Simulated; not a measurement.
# How long does CCSD(T) take for SiHOI?

SiHOI (SMILES O=[SiH]I) has 4 atoms, and is taken here as neutral and with spin multiplicity 1. A run at the CCSD(T)/def2-TZVPP level (137 basis functions) needed 26 s, on 2 threads of an Arm Neoverse V2. Every run below took under a minute.

Neighbour distances: Si–I 2.40 Å, Si–O 1.51 Å, Si–H 1.48 Å. Single points, run with an electronic-structure code. Settings: def2-TZVPP (137 functions); core potential. Each run used 2 threads of an Arm Neoverse V2.
- PBE-D4: 1.3 s; energy −662.87900 hartree
- r²SCAN-D4: 2.9 s; energy −663.16571 hartree
- B3LYP-D4: 2.0 s; energy −663.23111 hartree
- PBE0-D4: 1.9 s; energy −662.92169 hartree, HOMO–LUMO gap 6.20 eV
- ωB97M-V: 6.5 s; energy −663.05230 hartree
- CCSD(T) (10 frozen orbitals): 26 s; energy −661.96547 hartree, correlation energy −0.84911 hartree

At the same numerical settings on the same kind of machine, r²SCAN-D4 took about 2.2 times as long as PBE-D4, ωB97M-V about 5.0 times and CCSD(T) about 20 times.

The CCSD(T) run was launched with `dft run in.yaml --threads 2 --pin off --events-out ev --progress --plain --max-ram 4352MiB`.

Each time is the wall time of a single run on a shared host, where other jobs can slow it. The program was a development build of December 2026, and later builds may differ in speed. Unless noted, its times include a search for a lower state from other starts. Results belong to these settings; their convergence is not shown here.
